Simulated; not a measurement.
# What HF and r²SCAN cost for C3H2AlMg

C3H2AlMg has 7 atoms, and is taken here with a charge of −1 and with spin multiplicity 1. A run at the r²SCAN-D4/def2-SVPD level (121 basis functions) needed 2.6 s, on 2 threads of an Arm Neoverse V2.

Neighbour distances include: Mg–Al 2.49 Å, Al–C 1.96 to 2.11 Å, Mg–C 2.26 Å, C–C 1.40 to 1.51 Å. Single points, run with an electronic-structure code. Each one ran with 2 threads of an Arm Neoverse V2.
- r²SCAN-D4 (def2-SVPD, 121 functions; no search from other starts): 2.6 s; energy −557.51234 hartree
- HF (STO-3G, 35 functions): 0.12 s; energy −549.00895 hartree

No ratio is drawn from the two times, since the runs differ in settings.

The r²SCAN-D4/def2-SVPD run was launched with `dft run input.yaml --threads 2 --pin off --max-ram 4350MiB --events-out events.jsonl --progress --plain --runs-dir runs`.

Times are wall-clock times, each measured once on a shared host, where other jobs can slow it. The program was a development build of December 2026, and later builds may differ in speed. Unless noted, its times include a search for a lower state from other starts. Results belong to these settings; their convergence is not shown here.
